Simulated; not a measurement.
# CH3BClLiSi: results and run times by method

CH3BClLiSi has 8 atoms, and is taken here as neutral and with spin multiplicity 1. A run at the r²SCAN-D4/def2-SVP level (88 basis functions) took 7.8 s, on 1 thread of an AMD EPYC (Zen 3).

Neighbour distances include: Si–Cl 2.22 Å, Si–C 1.80 Å, Li–Cl 2.23 Å, Li–Si 2.81 Å. Single points, run with an electronic-structure code. Each run used 1 thread of an AMD EPYC (Zen 3).

| Method | Basis | Energy (hartree) | Wall time | Notes |
| --- | --- | --- | --- | --- |
| r²SCAN-D4 | def2-SVP (88 functions) | −821.61760 | 7.8 s | no search from other starts |
| HF | STO-3G (36 functions) | −811.06960 | 0.98 s |  |

No cost ratio is given, since the runs differ in settings.

The r²SCAN-D4/def2-SVP run was launched with `dft run input.yaml --threads 1 --pin off --max-ram 2610MiB --events-out events.jsonl --progress --plain --runs-dir runs`.

Times are wall-clock times, each measured once on a shared host, where other jobs can slow it. The times of the program are those of a development build of December 2026. Unless noted, its times include a search for a lower state from other starts. The results hold for the settings shown, and need not be converged.
